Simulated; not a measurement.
# What r²SCAN and CCSD(T) cost for C3H3FN2O2

C3H3FN2O2 (SMILES COc1noc(F)n1) has 11 atoms, and is taken here as neutral and with spin multiplicity 1. A run at the CCSD(T)/def2-SVP level (127 basis functions) took 28 s, on 2 threads of an Intel Xeon at 2.7 GHz.

Neighbour distances include: C–F 1.30 Å, N–O 1.41 Å, C–O 1.32 to 1.43 Å, C–N 1.29 to 1.37 Å. Single points, run with an electronic-structure code. Each one ran with 2 threads of an Intel Xeon at 2.7 GHz.
- MP2 (def2-TZVPP, 290 functions; 8 frozen orbitals): 9.9 s; energy −475.10707 hartree, correlation energy −1.56756 hartree
- CCSD(T) (def2-SVP, 127 functions; 8 frozen orbitals): 28 s; energy −474.28914 hartree, correlation energy −1.32170 hartree

No ratio is drawn from the two times, since the runs differ in settings.

Another geometry was used too. Neighbour distances include: C–F 1.30 Å, N–O 1.37 Å, C–O 1.31 to 1.42 Å, C–N 1.28 to 1.37 Å. Single point, run with an electronic-structure code. Settings: def2-SVP (127 functions); no search from other starts. r²SCAN-D4 took 2.5 s on 2 threads of an Intel Xeon at 2.7 GHz. Result: energy −475.25894 hartree.

The CCSD(T)/def2-SVP run was launched with `dft run input.yaml --threads 2 --pin off --max-ram 4350MiB --events-out events.jsonl --progress --plain --runs-dir runs`.

Each time is the wall time of a single run on a shared host, where other jobs can slow it. The times of the program are those of a development build of December 2026. Unless noted, its times include a search for a lower state from other starts. The results hold for the settings shown, and need not be converged.
